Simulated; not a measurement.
# What PBE and r²SCAN cost for Cs3InO2

The system is a crystal of composition Cs3InO2. A run at the r²SCAN level (6 atoms, 8×4×4 k mesh) took 68 s, on 1 thread of an AMD EPYC 7R43 (Zen 3).

Cell: 6 atoms, space group Pmm2, edges of 3.642, 6.662 and 8.482 Å, angles of 90°, 34.30 Å³ per atom. Single points with forces and stress, run with an electronic-structure code. Settings: an 8×4×4 k mesh; no spin polarisation. Hardware for each run: 1 thread of an AMD EPYC 7R43 (Zen 3).

| Method | Basis | Gap (eV) | Pressure (GPa) | Largest force (eV/Å) | Wall time | Notes |
| --- | --- | --- | --- | --- | --- | --- |
| PBE | PAW, 420 eV | 1.03 | 0.0 | 0.009 | 4.9 min | also bands on a path, DOS, Bader charges, populations and fields on a grid |
| r²SCAN | PAW, 500 eV | 1.21 | −1.0 | 0.318 | 68 s |  |

No cost ratio is given, since the runs differ in settings.

The r²SCAN run was launched with `dft run input.yaml --threads 1 --pin off --max-ram 2560MiB --backend cpu --events-out ev --progress --plain --runs-dir out`.

Each time is the wall time of a single run on a shared host, where other jobs can slow it. The program was a development build of December 2026, and later builds may differ in speed. Gaps are read on the k mesh, which can miss the band edges. The results hold for the settings shown, and need not be converged.
